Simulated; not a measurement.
# How long does r²SCAN take for CuSiHOF2?

CuSiHOF2 has 6 atoms, and is taken here as neutral and with spin multiplicity 1. A run at the r²SCAN-D4/def2-SVP level (96 basis functions) needed 4.2 s, on 1 thread of an Arm Neoverse V1. Every run below took under ten seconds.

Neighbour distances include: Cu–Si 2.24 Å, Cu–F 1.70 Å, Si–F 1.59 Å, Si–O 1.50 Å. Single points, run with an electronic-structure code. Hardware for each run: 1 thread of an Arm Neoverse V1.
- r²SCAN-D4 (def2-SVP, 96 functions; no search from other starts): 4.2 s; energy −2204.86921 hartree
- HF (STO-3G, 43 functions): 5.4 s; energy −2176.31199 hartree

No cost ratio is given, since the runs differ in settings.

The r²SCAN-D4/def2-SVP run was launched with `dft run input.yaml --threads 1 --pin off --max-ram 2610MiB --events-out events.jsonl --progress --plain --runs-dir runs`.

Each time is the wall time of a single run on a host shared with other jobs, which makes it rough. The times of the program are those of a development build of December 2026. Unless noted, its times include a search for a lower state from other starts. The results hold for the settings shown, and need not be converged.
